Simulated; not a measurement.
# How long does r²SCAN take for B2NCl?

B2NCl (SMILES N#[B-][B+]Cl) has 4 atoms, and is taken here as neutral and with spin multiplicity 1. A run at the r²SCAN-D4/def2-SVP level (60 basis functions) needed 0.54 s, on 2 threads of an Intel Xeon 6975P-C (Granite Rapids). Every run below took under ten seconds.

Neighbour distances: B–Cl 1.60 Å, B–N 1.27 Å, B–B 1.53 Å. Single points, run with an electronic-structure code. Hardware for each run: 2 threads of an Intel Xeon 6975P-C (Granite Rapids).

| Method | Basis | Energy (hartree) | HOMO–LUMO gap (eV) | Wall time | Notes |
| --- | --- | --- | --- | --- | --- |
| r²SCAN-D4 | def2-SVP (60 functions) | −564.25124 | 3.01 | 0.54 s | no search from other starts |
| HF | STO-3G (24 functions) | −556.91874 | – | 0.10 s |  |

No cost ratio is given, since the runs differ in settings.

The r²SCAN-D4/def2-SVP run was launched with `dft run input.yaml --threads 2 --pin off --max-ram 4350MiB --events-out events.jsonl --progress --plain --runs-dir runs`.

Times are wall-clock times, each measured once on a host shared with other jobs, which makes it rough. The times of the program are those of a development build of December 2026. Unless noted, its times include a search for a lower state from other starts. The results hold for the settings shown, and need not be converged.
